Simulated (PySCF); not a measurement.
# C5H7F3O at 2 levels of theory: results, times and hardware

C5H7F3O (SMILES COC=C(C)C(F)(F)F) has 16 atoms, and is taken here as neutral and with spin multiplicity 1. An NMR calculation at the PBE0/6-31G* level (140 basis functions) finished in 41 s in PySCF, on 1 thread of an Intel Xeon at 2.5 GHz.

Neighbour distances: C–F 1.34 Å, C–O 1.34 to 1.40 Å, C–C 1.34 to 1.49 Å, C–H 1.10 Å. NMR calculations, computed with PySCF 2.14.0 (with in-house routines). Settings: density fitting. Each run used 1 thread of an Intel Xeon at 2.5 GHz.

| Method | Basis | Mean C shielding (ppm) | Mean H shielding (ppm) | HOMO–LUMO gap (eV) | Wall time | Notes |
| --- | --- | --- | --- | --- | --- | --- |
| PBE0 | 6-31G* (140 functions) | 108.0 | 28.83 | 7.10 | 41 s |  |
| ωB97X-D | pcSseg-1 (188 functions) | 91.5 | 28.00 | 10.62 | 80 s | continuum solvent, chloroform |

No cost ratio is given, since the runs differ in settings.

Times are wall-clock times, each measured once on a host shared with other jobs, which makes it rough. Results belong to these settings; their convergence is not shown here.
